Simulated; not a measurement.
How long does CCSD(T) take for BSiH3Te?

BSiH3Te has 6 atoms, and is taken here as neutral and with spin multiplicity 1. A run at the CCSD(T)/def2-TZVPP level (165 basis functions) finished in 31 s, on 2 threads of an Arm Neoverse V2. Every run below took under a minute.

Neighbour distances include: Si–Te 2.31 Å, B–Te 2.61 Å, B–Si 1.94 Å, Si–H 1.49 Å. Single points, computed with an electronic-structure code. Settings: def2-TZVPP (165 functions); core potential. Each run used 2 threads of an Arm Neoverse V2.

Method     Energy (hartree)  Correlation energy (hartree)  HOMO–LUMO gap (eV)  Wall time  Notes
PBE-D4     −583.96333        –                             –                   1.6 s
r²SCAN-D4  −584.21680        –                             –                   3.0 s
B3LYP-D4   −584.27912        –                             –                   2.0 s
PBE0-D4    −584.01119        –                             4.07                2.1 s
ωB97M-V    −584.08016        –                             –                   7.5 s
CCSD(T)    −583.05283        −0.71644                      –                   31 s       10 frozen orbitals

With matching settings and hardware, r²SCAN-D4 took about 1.9 times as long as PBE-D4, ωB97M-V about 4.8 times and CCSD(T) about 20 times.

The CCSD(T) run was launched with:
    dft run in.yaml --threads 2 --pin off --events-out ev --progress --plain --max-ram 4352MiB

Times are wall-clock times, each measured once on a shared host, where other jobs can slow it. The program was a development build of December 2026, and later builds may differ in speed. Unless noted, its times include a search for a lower state from other starts. The results hold for the settings shown, and need not be converged.
